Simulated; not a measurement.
# C3H2Si at 2 levels of theory: results, times and hardware

C3H2Si (SMILES C#CC=[Si]) has 6 atoms, and is taken here as neutral and with spin multiplicity 3, which need not be its ground state. A run at the r²SCAN-D4/def2-SVP level (70 basis functions) took 2.8 s, on 2 threads of an Intel Xeon at 2.5 GHz (Skylake/Cascade Lake). Every run below took under ten seconds.

Neighbour distances: Si–C 1.91 Å, C–C 1.22 to 1.36 Å, C–H 1.05 to 1.09 Å. Single points, run with an electronic-structure code. Settings: unrestricted. Each run used 2 threads of an Intel Xeon at 2.5 GHz (Skylake/Cascade Lake).

| Method | Basis | Energy (hartree) | Wall time | Notes |
| --- | --- | --- | --- | --- |
| r²SCAN-D4 | def2-SVP (70 functions) | −404.54214 | 2.8 s | no search from other starts |
| HF | STO-3G (26 functions) | −398.77136 | 0.75 s |  |

No cost ratio is given, since the runs differ in settings. ⟨S²⟩ of the unrestricted determinant reaches 2.35, against 2.00 for a pure spin state.

The r²SCAN-D4/def2-SVP run was launched with `dft run input.yaml --threads 2 --pin off --max-ram 4350MiB --events-out events.jsonl --progress --plain --runs-dir runs`.

Each time is the wall time of a single run on a shared host, where other jobs can slow it. The program was a development build of December 2026, and later builds may differ in speed. Unless noted, its times include a search for a lower state from other starts. Results belong to these settings; their convergence is not shown here.
